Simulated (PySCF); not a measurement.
# Timings for C6H4FN: OPBE, PBE0 and more

C6H4FN (SMILES C#CC=CC(F)C#N) has 12 atoms, and is taken here as neutral and with spin multiplicity 1. An NMR calculation at the PBE0/pcSseg-1 level (156 basis functions) took 13 s in PySCF, on 1 thread of an AMD EPYC 7R13 (Zen 3).

Neighbour distances: C–F 1.38 Å, C–N 1.14 Å, C–C 1.20 to 1.50 Å, C–H 1.05 to 1.10 Å. NMR calculations, computed with PySCF 2.14.0 (with in-house routines). Settings: density fitting. Hardware for each run: 1 thread of an AMD EPYC 7R13 (Zen 3).

| Method | Basis | Mean C shielding (ppm) | Mean H shielding (ppm) | HOMO–LUMO gap (eV) | Wall time | Notes |
| --- | --- | --- | --- | --- | --- | --- |
| OPBE | pcJ-1 (256 functions) | 81.5 | 26.13 | 4.09 | 26 s | also field gradients and a triplet excitation |
| revPBE | pcSseg-1 (156 functions) | 76.7 | 26.24 | 4.06 | 20 s |  |
| PBE0 | pcSseg-1 (156 functions) | 78.4 | 26.16 | 6.03 | 13 s | also field gradients |

No ratio to OPBE/pcJ-1 is drawn for PBE0/pcSseg-1, since the runs differ in settings.

Times are wall-clock times, each measured once on a shared host, where other jobs can slow it. Results belong to these settings; their convergence is not shown here.
